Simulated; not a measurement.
# Timings for Bi3Te: PBE, CCSD(T) and more

Bi3Te has 4 atoms, and is taken here as neutral and with spin multiplicity 4, which need not be its ground state. A run at the CCSD(T)/def2-SVP level (104 basis functions) needed 22 s, on 4 threads of an Intel Xeon 6975P-C (Granite Rapids), building on an earlier run.

Neighbour distances: Bi–Bi 3.02 Å, Bi–Te 2.90 Å. Single points, run with an electronic-structure code. Settings: unrestricted; no search from other starts; core potential; started from an earlier run. Each run used 4 threads of an Intel Xeon 6975P-C (Granite Rapids).

| Method | Basis | Energy (hartree) | Correlation energy (hartree) | Wall time | Notes |
| --- | --- | --- | --- | --- | --- |
| PBE-D4 | def2-TZVP (200 functions) | −912.15457 | – | 3.9 s |  |
| r²SCAN-D4 | def2-TZVP (200 functions) | −912.46904 | – | 9.5 s |  |
| PBE0-D4 | def2-TZVP (200 functions) | −912.08660 | – | 9.5 s |  |
| r²SCAN0-D4 | def2-TZVP (200 functions) | −912.26867 | – | 13 s |  |
| B2PLYP | def2-TZVP (200 functions) | −911.19825 | – | 13 s | 16 frozen orbitals |
| MP2 | def2-TZVP (200 functions) | −909.51509 | −1.70181 | 14 s | 16 frozen orbitals |
| CCSD(T) | def2-SVP (104 functions) | −908.23908 | −0.45327 | 22 s | 16 frozen orbitals |

No ratio to PBE-D4/def2-TZVP is drawn for the higher levels, because of different settings or a start from an earlier run.

The CCSD(T)/def2-SVP run was launched with `dft run in.yaml --threads 4 --pin off --events-out ev --progress --plain --max-ram 8704MiB`.

Each time is the wall time of a single run on a shared host, where other jobs can slow it. The times of the program are those of a development build of December 2026. Results belong to these settings; their convergence is not shown here.
